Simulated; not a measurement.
# LiSiNH5: results and run times by method

LiSiNH5 has 8 atoms, and is taken here with a charge of +1 and with spin multiplicity 1. A run at the CCSD(T)/def2-TZVPP level (162 basis functions) needed 14 s, on 2 threads of an Arm Neoverse V1. Every run below took under a minute.

Neighbour distances include: Si–N 1.62 Å, Li–N 1.88 Å, Si–H 1.47 Å, N–H 1.02 Å. No bond of normal length joins LiSiNH3 and H2, which come within 2.05 Å. Single points, computed with an electronic-structure code. Settings: def2-TZVPP (162 functions). Hardware for each run: 2 threads of an Arm Neoverse V1.

| Method | Energy (hartree) | Correlation energy (hartree) | HOMO–LUMO gap (eV) | Wall time | Notes |
| --- | --- | --- | --- | --- | --- |
| PBE-D4 | −354.33304 | – | – | 1.4 s |  |
| r²SCAN-D4 | −354.51486 | – | – | 2.8 s |  |
| B3LYP-D4 | −354.62494 | – | – | 1.7 s |  |
| PBE0-D4 | −354.36877 | – | 6.68 | 1.8 s |  |
| ωB97M-V | −354.51710 | – | – | 6.5 s |  |
| CCSD(T) | −354.01262 | −0.43694 | – | 14 s | 6 frozen orbitals |

At the same numerical settings on the same kind of machine, r²SCAN-D4 took about 1.9 times as long as PBE-D4, ωB97M-V about 4.5 times and CCSD(T) about 9.7 times.

The CCSD(T) run was launched with `dft run in.yaml --threads 2 --pin off --events-out ev --progress --plain --max-ram 4352MiB`.

Times are wall-clock times, each measured once on a shared host, where other jobs can slow it. The program was a development build of December 2026, and later builds may differ in speed. Unless noted, its times include a search for a lower state from other starts. The results hold for the settings shown, and need not be converged.
